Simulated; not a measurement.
# What BLYP and CCSD(T) cost for CH4GeO

CH4GeO has 7 atoms, and is taken here as neutral and with spin multiplicity 1. A run at the CCSD(T)/def2-SVP level (80 basis functions) finished in 4.2 s, on 1 thread of an Arm Neoverse V2. Every run below took under ten seconds.

Neighbour distances: Ge–O 1.80 Å, Ge–C 1.98 Å, O–H 0.96 Å, C–H 1.10 Å. Single points, run with an electronic-structure code. Settings: def2-SVP (80 functions). Hardware for each run: 1 thread of an Arm Neoverse V2.

| Method | Energy (hartree) | Correlation energy (hartree) | Wall time | Notes |
| --- | --- | --- | --- | --- |
| BLYP | −2192.41735 | – | 1.4 s |  |
| SVWN5 | −2188.32612 | – | 0.72 s |  |
| r²SCAN | −2192.32546 | – | 2.8 s |  |
| HF | −2190.07646 | – | 0.64 s |  |
| B3LYP | −2192.44555 | – | 1.7 s |  |
| CAM-B3LYP | −2192.46535 | – | 2.0 s |  |
| PBE0-D4 | −2192.00696 | – | 1.8 s |  |
| B2PLYP | −2191.90581 | – | 2.6 s | 11 frozen orbitals |
| MP2 | −2190.62617 | −0.54971 | 0.87 s | 11 frozen orbitals |
| RPA@PBE | −2190.88689 | −0.85050 | 3.6 s | 11 frozen orbitals |
| CCSD(T) | −2190.66318 | −0.58672 | 4.2 s | 11 frozen orbitals |

With matching settings and hardware, r²SCAN took about 2.1 times as long as BLYP, PBE0-D4 about 1.3 times and B2PLYP about 1.9 times. No ratio to BLYP is drawn for MP2, RPA@PBE or CCSD(T), since the runs differ in settings. MP2 gives 94 % of the correlation energy of CCSD(T).

The CCSD(T) run was launched with `dft run input.yaml --threads 1 --pin off --max-ram 3480MiB --events-out events.jsonl --progress --plain --runs-dir runs`.

Times are wall-clock times, each measured once on a shared host, where other jobs can slow it. The program was a development build of December 2026, and later builds may differ in speed. Unless noted, its times include a search for a lower state from other starts. Results belong to these settings; their convergence is not shown here.
